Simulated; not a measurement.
# SnSiHSF: results and run times by method

SnSiHSF (SMILES F[Si]1=[SnH][S]1) has 5 atoms, and is taken here as neutral and with spin multiplicity 1. A run at the r²SCAN-D4/def2-SVP level (81 basis functions) needed 1.5 s, on 2 threads of an Arm Neoverse V1.

Neighbour distances include: Sn–S 2.50 Å, Sn–Si 2.89 Å, Si–S 2.14 Å, Si–F 1.62 Å. Single points, run with an electronic-structure code. Each run used 2 threads of an Arm Neoverse V1.
- r²SCAN-D4 (def2-SVP, 81 functions; no search from other starts; core potential): 1.5 s; energy −1002.17244 hartree
- HF (STO-3G, 51 functions): 0.48 s; energy −6740.64913 hartree

No cost ratio is given, since the runs differ in settings.

The r²SCAN-D4/def2-SVP run was launched with `dft run input.yaml --threads 2 --pin off --max-ram 4350MiB --events-out events.jsonl --progress --plain --runs-dir runs`.

Each time is the wall time of a single run on a shared host, where other jobs can slow it. The times of the program are those of a development build of December 2026. Unless noted, its times include a search for a lower state from other starts. The results hold for the settings shown, and need not be converged.
